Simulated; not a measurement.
# How long does CCSD(T) take for C5H7O2?

C5H7O2 (SMILES CC(=O)[CH-]C(C)=O) has 14 atoms, and is taken here with a charge of −1 and with spin multiplicity 1. A run at the CCSD(T)/def2-SVPD level (202 basis functions) needed 2.5 min, on 4 threads of an Arm Neoverse V2.

Neighbour distances: C–O 1.24 to 1.25 Å, C–C 1.41 to 1.53 Å, C–H 1.09 Å. Single points, computed with an electronic-structure code. Each one ran with 4 threads of an Arm Neoverse V2.

| Method | Basis | Energy (hartree) | Correlation energy (hartree) | HOMO–LUMO gap (eV) | Wall time | Notes |
| --- | --- | --- | --- | --- | --- | --- |
| LDA | def2-TZVPPD (384 functions) | −342.51244 | – | 3.49 | 3.4 s |  |
| revPBE-D4 | def2-TZVPPD (384 functions) | −345.32450 | – | 3.16 | 6.0 s |  |
| B97M-V | def2-TZVPPD (384 functions) | −345.34902 | – | 3.49 | 21 s |  |
| r²SCAN-D4 | def2-TZVPPD (384 functions) | −345.19900 | – | 3.91 | 13 s | also forces |
| HSE06-D4 | def2-TZVPPD (384 functions) | −344.97602 | – | 4.07 | 9.0 s |  |
| LC-ωPBE | def2-TZVPPD (384 functions) | −345.15662 | – | 8.40 | 8.0 s |  |
| PBE0-D4 | def2-TZVPPD (384 functions) | −344.99482 | – | 4.76 | 8.5 s |  |
| B2PLYP | def2-TZVPPD (384 functions) | −345.11159 | – | – | 21 s | 7 frozen orbitals |
| MP2 | def2-TZVPPD (384 functions) | −344.60649 | −1.30913 | – | 15 s | 7 frozen orbitals |
| RPA@PBE | def2-TZVPPD (384 functions) | −345.28948 | −2.07552 | – | 30 s | 7 frozen orbitals |
| CCSD(T) | def2-SVPD (202 functions) | −344.11034 | −1.19079 | – | 2.5 min | 7 frozen orbitals |

At the same numerical settings on the same kind of machine, B2PLYP/def2-TZVPPD took about 6.2 times as long as LDA/def2-TZVPPD, MP2/def2-TZVPPD about 4.4 times and RPA@PBE/def2-TZVPPD about 8.8 times. No ratio to LDA/def2-TZVPPD is drawn for r²SCAN-D4/def2-TZVPPD or CCSD(T)/def2-SVPD, since the runs differ in settings.

The CCSD(T)/def2-SVPD run was launched with `dft run in.yaml --threads 4 --pin off --events-out ev --progress --plain --max-ram 11315MiB`.

Each time is the wall time of a single run on a shared host, where other jobs can slow it. The program was a development build of December 2026, and later builds may differ in speed. Unless noted, its times include a search for a lower state from other starts. The results hold for the settings shown, and need not be converged.
